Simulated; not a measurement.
# The cost of calculations on BSiH3OF

BSiH3OF has 7 atoms, and is taken here with a charge of −1 and with spin multiplicity 1. A run at the CCSD(T)/def2-TZVPPD level (216 basis functions) needed 92 s, on 2 threads of an Arm Neoverse V2. Every run below took under five minutes.

Neighbour distances include: B–Si 1.81 Å, B–F 1.34 Å, Si–H 1.68 Å, O–H 0.96 to 0.99 Å. No bond of normal length joins H2O and BSiHF, which come within 2.54 Å. Single points, run with an electronic-structure code. Settings: def2-TZVPPD (216 functions). Each one ran with 2 threads of an Arm Neoverse V2.

| Method | Energy (hartree) | Correlation energy (hartree) | HOMO–LUMO gap (eV) | Wall time | Notes |
| --- | --- | --- | --- | --- | --- |
| PBE-D4 | −490.98530 | – | – | 2.4 s |  |
| r²SCAN-D4 | −491.21637 | – | – | 4.6 s |  |
| B3LYP-D4 | −491.37396 | – | – | 3.7 s |  |
| PBE0-D4 | −491.00768 | – | 3.70 | 3.2 s |  |
| ωB97M-V | −491.25340 | – | – | 12 s |  |
| CCSD(T) | −490.54903 | −0.80612 | – | 92 s | 8 frozen orbitals |

On like hardware and at like settings, r²SCAN-D4 took about 2.0 times as long as PBE-D4, ωB97M-V about 4.9 times and CCSD(T) about 39 times.

The CCSD(T) run was launched with `dft run in.yaml --threads 2 --pin off --events-out ev --progress --plain --max-ram 4352MiB`.

Times are wall-clock times, each measured once on a host shared with other jobs, which makes it rough. The times of the program are those of a development build of December 2026. Unless noted, its times include a search for a lower state from other starts. The results hold for the settings shown, and need not be converged.
